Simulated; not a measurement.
# AlSiO at 11 levels of theory: results, times and hardware

AlSiO has 3 atoms, and is taken here with a charge of +1 and with spin multiplicity 3, which need not be its ground state. A run at the CCSDT(Q)/cc-pVTZ level (98 basis functions) took 27 s, on one NVIDIA H100 GPU and 2 threads of an AMD EPYC 7R13 (Zen 3). Every run below took under a minute.

Neighbour distances: Si–O 1.63 Å, Al–O 1.70 Å. Single points, run with an electronic-structure code. Settings: cc-pVTZ (98 functions); unrestricted.

| Method | Energy (hartree) | Correlation energy (hartree) | Wall time | Hardware | Notes |
| --- | --- | --- | --- | --- | --- |
| PBE | −606.53115 | – | 1.6 s | 1 × NVIDIA H100 + 2 threads, AMD EPYC 7R13 (Zen 3) |  |
| B97M-V | −606.73272 | – | 3.2 s | 1 × NVIDIA H100 + 2 threads, AMD EPYC 7R13 (Zen 3) |  |
| r²SCAN | −606.80154 | – | 2.0 s | 1 × NVIDIA H100 + 2 threads, AMD EPYC 7R13 (Zen 3) | also forces |
| HF | −605.50678 | – | 6.5 s | 1 thread, AMD EPYC 7R13 (Zen 3) |  |
| B3LYP | −606.92722 | – | 1.3 s | 1 × NVIDIA H100 + 2 threads, AMD EPYC 7R13 (Zen 3) |  |
| PBE0 | −606.56888 | – | 1.8 s | 1 × NVIDIA H100 + 2 threads, AMD EPYC 7R13 (Zen 3) | also forces |
| ωB97M-V | −606.83463 | – | 2.9 s | 1 × NVIDIA H100 + 2 threads, AMD EPYC 7R13 (Zen 3) | also forces |
| B2PLYP | −606.61066 | – | 2.4 s | 1 × NVIDIA H100 + 2 threads, AMD EPYC 7R13 (Zen 3) | 11 frozen orbitals |
| RPA@PBE | −606.05268 | −0.58678 | 2.5 s | 1 × NVIDIA H100 + 2 threads, AMD EPYC 7R13 (Zen 3) | 11 frozen orbitals |
| CCSD(T) | −605.87395 | −0.36715 | 9.0 s | 1 × NVIDIA H100 + 2 threads, AMD EPYC 7R13 (Zen 3) | 11 frozen orbitals; also forces |
| CCSDT(Q) | −605.87668 | −0.36989 | 27 s | 1 × NVIDIA H100 + 2 threads, AMD EPYC 7R13 (Zen 3) | 11 frozen orbitals |

No ratio to PBE is drawn for the higher levels, because of different settings or searches for a lower state. CCSDT(Q) lies 2.73 millihartree below CCSD(T). The T1 diagnostic reaches 0.075, so coupled cluster is less dependable here than usual.

The CCSDT(Q) run was launched with `dft run in.yaml --threads 2 --pin off --events-out ev --progress --plain --max-ram 16896MiB --backend cuda --devices 0, --max-vram 18GiB`.

Each time is the wall time of a single run on a shared host, where other jobs can slow it. Other jobs may have used the GPU too. The program was a development build of December 2026, and later builds may differ in speed. Unless noted, its times include a search for a lower state from other starts. The results hold for the settings shown, and need not be converged.
